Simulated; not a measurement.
What HF and r²SCAN cost for C3H7O2

C3H7O2 (SMILES [CH2]OC(C)O) has 12 atoms, and is taken here as neutral and with spin multiplicity 2. A run at the r²SCAN-D4/def2-SVP level (105 basis functions) needed 3.3 s, on 2 threads of an Arm Neoverse V1. Every run below took under ten seconds.

Neighbour distances: C–O 1.37 to 1.41 Å, C–C 1.52 Å, O–H 0.97 Å, C–H 1.07 to 1.10 Å. Single points, computed with an electronic-structure code. Settings: unrestricted. Each run used 2 threads of an Arm Neoverse V1.

Method     Basis                     Energy (hartree)  Wall time  Notes
r²SCAN-D4  def2-SVP (105 functions)  −268.55962        3.3 s      no search from other starts
HF         STO-3G (32 functions)     −263.91822        0.18 s

No ratio is drawn from the two times, since the runs differ in settings.

The r²SCAN-D4/def2-SVP run was launched with:
    dft run input.yaml --threads 2 --pin off --max-ram 4350MiB --events-out events.jsonl --progress --plain --runs-dir runs

Times are wall-clock times, each measured once on a shared host, where other jobs can slow it. The program was a development build of December 2026, and later builds may differ in speed. Unless noted, its times include a search for a lower state from other starts. The results hold for the settings shown, and need not be converged.
